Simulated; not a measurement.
# Timings for C2H6Li2: PBE, PBE0 and more

C2H6Li2 has 10 atoms, and is taken here with a charge of +1 and with spin multiplicity 2. A run at the PBE0-D4/def2-TZVP level (126 basis functions) finished in 1.4 s, on 4 threads of an Arm Neoverse V1.

Neighbour distances: Li–C 2.09 Å, Li–Li 2.15 Å, C–H 1.10 Å. Single points, run with an electronic-structure code. Settings: def2-TZVP (126 functions); unrestricted. Each run used 4 threads of an Arm Neoverse V1.

| Method | Energy (hartree) | Wall time | Notes |
| --- | --- | --- | --- |
| PBE-D4 | −94.45014 | 1.2 s | no search from other starts; started from an earlier run |
| r²SCAN-D4 | −94.55075 | 2.5 s | no search from other starts; started from an earlier run |
| PBE0-D4 | −94.46756 | 1.4 s |  |

No ratio to PBE-D4 is drawn for r²SCAN-D4 or PBE0-D4, because of different settings or a start from an earlier run.

The PBE0-D4 run was launched with `dft run in.yaml --threads 4 --pin off --events-out ev --progress --plain --max-ram 3916MiB`.

Each time is the wall time of a single run on a host shared with other jobs, which makes it rough. The program was a development build of December 2026, and later builds may differ in speed. Unless noted, its times include a search for a lower state from other starts. Results belong to these settings; their convergence is not shown here.
